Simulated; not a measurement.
# C2H6In at 3 levels of theory: results, times and hardware

C2H6In (SMILES C=[CH][InH3-]) has 9 atoms, and is taken here with a charge of −1 and with spin multiplicity 1. A run at the CCSD(T)/def2-SVPD level (120 basis functions) needed 12 s, on 2 threads of an Arm Neoverse V2. Every run below took under a minute.

Neighbour distances: In–C 2.26 Å, C–C 1.35 Å, In–H 1.81 Å, C–H 1.10 to 1.11 Å. Single points, computed with an electronic-structure code. Settings: core potential. Hardware for each run: 2 threads of an Arm Neoverse V2.
- PBE0 (def2-TZVPD, 184 functions; also forces): 3.9 s; energy −269.84844 hartree, HOMO–LUMO gap 5.82 eV
- MP2 (def2-TZVPPD, 232 functions; 6 frozen orbitals): 4.5 s; energy −269.07938 hartree, correlation energy −0.66273 hartree
- CCSD(T) (def2-SVPD, 120 functions; 6 frozen orbitals): 12 s; energy −268.80617 hartree, correlation energy −0.48204 hartree

No ratio to PBE0/def2-TZVPD is drawn for MP2/def2-TZVPPD or CCSD(T)/def2-SVPD, since the runs differ in settings.

The CCSD(T)/def2-SVPD run was launched with `dft run input.yaml --threads 2 --pin off --max-ram 4350MiB --events-out events.jsonl --progress --plain --runs-dir runs`.

Each time is the wall time of a single run on a shared host, where other jobs can slow it. The program was a development build of December 2026, and later builds may differ in speed. Unless noted, its times include a search for a lower state from other starts. Results belong to these settings; their convergence is not shown here.
